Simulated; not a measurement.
# SiH3O: results and run times by method

SiH3O has 5 atoms, and is taken here as neutral and with spin multiplicity 2. A run at the CCSD(T)/def2-TZVPP level (115 basis functions) took 19 s, on 2 threads of an Arm Neoverse N1. Every run below took under a minute.

Neighbour distances: Si–O 2.10 Å, Si–H 1.53 Å, O–H 0.96 Å. Single points, run with an electronic-structure code. Settings: def2-TZVPP (115 functions); unrestricted. Each run used 2 threads of an Arm Neoverse N1.

| Method | Energy (hartree) | Correlation energy (hartree) | Wall time | Notes |
| --- | --- | --- | --- | --- |
| PBE-D4 | −366.24769 | – | 2.5 s |  |
| r²SCAN-D4 | −366.40972 | – | 4.9 s |  |
| B3LYP-D4 | −366.50603 | – | 2.6 s |  |
| PBE0-D4 | −366.27436 | – | 2.5 s |  |
| ωB97M-V | −366.42521 | – | 11 s |  |
| CCSD(T) | −365.90103 | −0.38971 | 19 s | 6 frozen orbitals |

No ratio to PBE-D4 is drawn for the higher levels, because of different settings or searches for a lower state.

The CCSD(T) run was launched with `dft run in.yaml --threads 2 --pin off --events-out ev --progress --plain --max-ram 4352MiB`.

Each time is the wall time of a single run on a shared host, where other jobs can slow it. The times of the program are those of a development build of December 2026. Unless noted, its times include a search for a lower state from other starts. The results hold for the settings shown, and need not be converged.
